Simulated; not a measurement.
# Timings for C2H2S: PBE, CCSD(T) and more

C2H2S has 5 atoms, and is taken here as neutral and with spin multiplicity 1. A run at the CCSD(T)/def2-TZVPP level (132 basis functions) needed 9.5 s, on 2 threads of an Arm Neoverse V2.

Neighbour distances: C–S 1.59 to 1.63 Å, C–H 1.08 Å. Single points, run with an electronic-structure code. Settings: def2-TZVPP (132 functions). Each run used 2 threads of an Arm Neoverse V2.

| Method | Energy (hartree) | Correlation energy (hartree) | HOMO–LUMO gap (eV) | Wall time | Notes |
| --- | --- | --- | --- | --- | --- |
| PBE-D4 | −475.16365 | – | – | 1.1 s |  |
| r²SCAN-D4 | −475.35260 | – | – | 2.1 s |  |
| B3LYP-D4 | −475.44948 | – | – | 1.1 s |  |
| PBE0-D4 | −475.18733 | – | 2.64 | 1.1 s |  |
| ωB97M-V | −475.36431 | – | – | 3.6 s |  |
| CCSD(T) | −474.78005 | −0.54769 | – | 9.5 s | 7 frozen orbitals |

On like hardware and at like settings, r²SCAN-D4 took about 2.0 times as long as PBE-D4, ωB97M-V about 3.4 times and CCSD(T) about 9.1 times.

The CCSD(T) run was launched with `dft run in.yaml --threads 2 --pin off --events-out ev --progress --plain --max-ram 4352MiB`.

Times are wall-clock times, each measured once on a shared host, where other jobs can slow it. The times of the program are those of a development build of December 2026. Unless noted, its times include a search for a lower state from other starts. The results hold for the settings shown, and need not be converged.
